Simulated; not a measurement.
# What PBE and PBE0 cost for Na10Br10

Na10Br10 has 20 atoms, and is taken here with a charge of −1 and with spin multiplicity 2. A run at the PBE0-D4/def2-SVP level (470 basis functions) needed 4.2 min, on 8 threads of an AMD EPYC. Every run below took under five minutes.

Neighbour distances: Na–Br 2.78 to 2.92 Å, Na–Na 3.53 to 3.90 Å. Single points, run with an electronic-structure code. Settings: def2-SVP (470 functions); unrestricted; no search from other starts; density fitting. Each one ran with 8 threads of an AMD EPYC.

| Method | Energy (hartree) | Wall time | Notes |
| --- | --- | --- | --- |
| PBE-D4 | −27357.12764 | 72 s | started from an earlier run |
| PBE0-D4 | −27358.20209 | 4.2 min |  |

No cost ratio is given, since the runs differ in settings. The highest filled level lies above zero in at least one run, where the extra charge is then held only by the finite basis.

The PBE0-D4 run was launched with `dft run in.yaml --threads 8 --pin off --events-out ev --progress --plain --max-ram 19148MiB`.

Each time is the wall time of a single run on a host shared with other jobs, which makes it rough. The times of the program are those of a development build of December 2026. Results belong to these settings; their convergence is not shown here.
